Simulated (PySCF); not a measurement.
# C2H7BFN: results and run times by method

C2H7BFN (SMILES CNB(C)F) has 12 atoms, and is taken here as neutral and with spin multiplicity 1. An NMR calculation at the B3LYP/pcSseg-2 level (278 basis functions) took 21 s in PySCF, on 1 thread of an Intel Xeon 6975P-C (Granite Rapids).

Neighbour distances include: B–F 1.35 Å, C–N 1.44 Å, B–N 1.40 Å, B–C 1.57 Å. NMR calculations, run with PySCF 2.14.0 (with in-house routines). Settings: pcSseg-2 (278 functions); density fitting.

| Method | Mean C shielding (ppm) | Mean H shielding (ppm) | HOMO–LUMO gap (eV) | Wall time | Hardware |
| --- | --- | --- | --- | --- | --- |
| B97-D | 165.9 | 29.67 | 6.10 | 31 s | 1 thread, Intel Xeon 6975P-C (Granite Rapids) |
| PBE | 166.7 | 29.44 | 5.98 | 42 s | 1 thread, Intel Xeon 6975P-C (Granite Rapids) |
| B3LYP | 166.5 | 29.66 | 7.50 | 21 s | 1 thread, Intel Xeon 6975P-C (Granite Rapids) |
| PBE0 | 171.4 | 29.55 | 8.04 | 32 s | 1 thread, Arm Neoverse V1 |

At the same numerical settings on the same kind of machine, B3LYP took about 0.50 times as long as PBE. A ratio under one can come from fewer iterations or a quieter host. No ratio to PBE is drawn for PBE0, since the runs differ in hardware.

Times are wall-clock times, each measured once on a host shared with other jobs, which makes it rough. The results hold for the settings shown, and need not be converged.
